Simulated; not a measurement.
# AlSi2H6SCl at 11 levels of theory: results, times and hardware

AlSi2H6SCl has 11 atoms, and is taken here as neutral and with spin multiplicity 1. A run at the CCSD(T)/def2-TZVPP level (294 basis functions) needed 54 s, on 4 threads of an Intel Xeon 6975P-C (Granite Rapids). Every run below took under a minute.

Neighbour distances include: Si–S 2.30 Å, Al–Cl 2.11 Å, Al–S 2.48 Å, Si–Si 2.34 Å. Single points, run with an electronic-structure code. Each run used 4 threads of an Intel Xeon 6975P-C (Granite Rapids).

| Method | Basis | Energy (hartree) | Correlation energy (hartree) | HOMO–LUMO gap (eV) | Dipole (D) | Wall time | Notes |
| --- | --- | --- | --- | --- | --- | --- | --- |
| BLYP-D4 | def2-TZVPP (294 functions) | −1683.56355 | – | 3.91 | – | 1.6 s |  |
| revPBE-D4 | def2-TZVPP (294 functions) | −1683.26101 | – | 3.94 | – | 1.6 s |  |
| B97M-V | def2-TZVPP (294 functions) | −1683.14233 | – | 4.30 | – | 6.0 s |  |
| r²SCAN-D4 | def2-TZVPP (294 functions) | −1683.42894 | – | 4.32 | 2.79 | 3.4 s | also forces |
| HSE06-D4 | def2-TZVPP (294 functions) | −1682.88817 | – | 4.95 | – | 3.3 s |  |
| PBE0-D4 | def2-TZVPP (294 functions) | −1682.92352 | – | 5.71 | – | 3.0 s |  |
| ωB97X-V | def2-TZVPP (294 functions) | −1683.30278 | – | 9.86 | – | 6.5 s |  |
| PBE-QIDH | def2-TZVPP (294 functions) | −1682.48333 | – | – | – | 4.6 s | 25 frozen orbitals |
| MP2 | def2-QZVPP (530 functions) | −1681.26009 | −0.75761 | – | – | 18 s | 25 frozen orbitals |
| RPA@PBE | def2-TZVPP (294 functions) | −1681.64937 | −1.26975 | – | – | 3.7 s | 25 frozen orbitals |
| CCSD(T) | def2-TZVPP (294 functions) | −1681.26466 | −0.81045 | – | – | 54 s | 25 frozen orbitals |

On like hardware and at like settings, PBE-QIDH/def2-TZVPP took about 2.8 times as long as BLYP-D4/def2-TZVPP, RPA@PBE/def2-TZVPP about 2.2 times and CCSD(T)/def2-TZVPP about 32 times. No ratio to BLYP-D4/def2-TZVPP is drawn for r²SCAN-D4/def2-TZVPP or MP2/def2-QZVPP, since the runs differ in settings.

Times are wall-clock times, each measured once on a shared host, where other jobs can slow it. The times of the program are those of a development build of December 2026. Unless noted, its times include a search for a lower state from other starts. The results hold for the settings shown, and need not be converged.
